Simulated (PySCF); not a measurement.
# How long does B3LYP take for CH6Ge2O?

CH6Ge2O (SMILES O=[C]([GeH3])[GeH3]) has 10 atoms, and is taken here as neutral and with spin multiplicity 1. An NMR calculation at the B3LYP/pcSseg-2 level (282 basis functions) took 20 s in PySCF, on 1 thread of an AMD EPYC 9R45 (Zen 5). Every run below took under a minute.

Neighbour distances: Ge–C 2.02 Å, C–O 1.20 Å, Ge–H 1.53 to 1.54 Å. NMR calculations, computed with PySCF 2.14.0 (with in-house routines). Settings: pcSseg-2 (282 functions); density fitting. Each one ran with 1 thread of an AMD EPYC 9R45 (Zen 5).
- KT3: 29 s; mean C shielding −88.9 ppm, mean H shielding 27.25 ppm, HOMO–LUMO gap 2.60 eV
- PBE: 33 s; mean C shielding −113.4 ppm, mean H shielding 26.84 ppm, HOMO–LUMO gap 2.42 eV
- B3LYP: 20 s; mean C shielding −117.1 ppm, mean H shielding 27.17 ppm, HOMO–LUMO gap 4.32 eV
- PBE0: 22 s; mean C shielding −110.4 ppm, mean H shielding 27.00 ppm, HOMO–LUMO gap 4.74 eV
- WP04: 21 s; mean C shielding −129.3 ppm, mean H shielding 27.81 ppm, HOMO–LUMO gap 3.75 eV

At the same numerical settings on the same kind of machine, PBE0 took about 0.68 times as long as PBE. A ratio under one can come from fewer iterations or a quieter host.

Each time is the wall time of a single run on a host shared with other jobs, which makes it rough. Results belong to these settings; their convergence is not shown here.
